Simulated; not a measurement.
# Ga20As21H3: results and run times by method

The system is a slab of composition Ga20As21H3. A run at the HSE06-D3(BJ) level (44 atoms, 3×2×1 k mesh) needed 88 s, on one NVIDIA H100 GPU and 2 threads of an AMD EPYC 7R13 (Zen 3). Every run below took under five minutes.

Cell: 44 atoms, edges of 7.995, 11.306 and 23.495 Å, angles of 90°. Single points, computed with an electronic-structure code. Settings: a 3×2×1 k mesh; no spin polarisation. Hardware for each run: one NVIDIA H100 GPU and 2 threads of an AMD EPYC 7R13 (Zen 3).

| Method | Basis | Gap (eV) | Largest force (eV/Å) | Wall time | Notes |
| --- | --- | --- | --- | --- | --- |
| PBE | PAW, 420 eV | 0.27 | 1.450 | 7.5 s | also forces |
| revPBE-D3(BJ) | PAW, 420 eV | 0.32 | 1.353 | 5.7 s | also forces |
| r²SCAN | PAW, 500 eV | 0.51 | 1.584 | 11 s | also forces |
| HSE06-D3(BJ) | PAW, 420 eV | 0.88 | – | 88 s |  |

No ratio to PBE is drawn for r²SCAN or HSE06-D3(BJ), since the runs differ in settings. From PBE to HSE06-D3(BJ) the gap goes from 0.27 to 0.88 eV. The forces show that the atoms are well away from equilibrium.

Each time is the wall time of a single run on a shared host, where other jobs can slow it. Other jobs may have used the GPU too. The times of the program are those of a development build of December 2026. Gaps lie between the cell's highest filled and lowest empty level on the k mesh. The results hold for the settings shown, and need not be converged.
